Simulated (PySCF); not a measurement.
# Timings for C5H3O2P: PBE0 and B3LYP

C5H3O2P (SMILES O=C=Pc1ccco1) has 11 atoms, and is taken here as neutral and with spin multiplicity 1. A TDDFT calculation at the B3LYP/def2-SVPD level (194 basis functions) finished in 21 s in PySCF, on 1 thread of an Arm Neoverse V2. Every run below took under a minute.

Neighbour distances: C–P 1.65 to 1.81 Å, C–O 1.16 to 1.35 Å, C–C 1.36 to 1.41 Å, C–H 1.07 Å. NMR calculation with field gradients and a triplet excitation, computed with PySCF 2.14.0 (with in-house routines). Settings: pcSseg-1 (158 functions); density fitting. PBE0 took 19 s on 1 thread of an Arm Neoverse V1. Result: mean C shielding 33.0 ppm, mean H shielding 24.62 ppm, HOMO–LUMO gap 4.06 eV.

Another geometry was used too. Neighbour distances: C–P 1.61 to 1.92 Å, C–O 1.17 to 1.38 Å, C–C 1.40 to 1.44 Å, C–H 1.05 to 1.17 Å. TDDFT calculation with polarisability and fields on a grid, run with PySCF 2.14.0 (with in-house routines). Settings: def2-SVPD (194 functions); density fitting. B3LYP (5 singlets and 2 triplets) took 21 s on 1 thread of an Arm Neoverse V2. Result: lowest singlet excitation 2.45 eV, HOMO–LUMO gap 3.70 eV.

Each time is the wall time of a single run on a host shared with other jobs, which makes it rough. The results hold for the settings shown, and need not be converged.
